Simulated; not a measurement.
# Li16Nb16HO47: results and run times by method

The system is a supercell of composition Li16Nb16HO47 with a charge of +1 per cell. A run at the HSE06 level (80 atoms, 1×1×1 k mesh) took 1.8 min, on 8 threads of an Arm Neoverse V1, building on an earlier run.

Cell: 80 atoms, edges of 11.101 Å, angles of 55.7°, 10.90 Å³ per atom. Single points with forces, computed with an electronic-structure code. Settings: no spin polarisation. Each one ran with 8 threads of an Arm Neoverse V1.
- PBE (plane waves to 420 eV with PAW (an earlier set); 2×2×2 shifted mesh; started from an earlier run; also populations and analysis of states): 64 s; gap 3.31 eV, largest force 0.188 eV/Å
- r²SCAN (plane waves to 500 eV with PAW (an earlier set); 1×1×1 mesh): 17 s; gap 3.70 eV, largest force 0.180 eV/Å
- HSE06 (plane waves to 420 eV with PAW (an earlier set); 1×1×1 mesh; started from an earlier run; also populations and analysis of states): 1.8 min; gap 4.64 eV, largest force 0.532 eV/Å

No ratio to PBE is drawn for r²SCAN or HSE06, since the runs differ in settings.

The HSE06 run was launched with `dft run input.yaml --threads 8 --pin off --max-ram 18841MiB --backend cpu --events-out ev --progress --plain --runs-dir out`.

Times are wall-clock times, each measured once on a shared host, where other jobs can slow it. The program was a development build of December 2026, and later builds may differ in speed. Gaps lie between the cell's highest filled and lowest empty level on the k mesh. The 1×1×1 mesh is coarse, and a denser one would cost more. The results hold for the settings shown, and need not be converged.
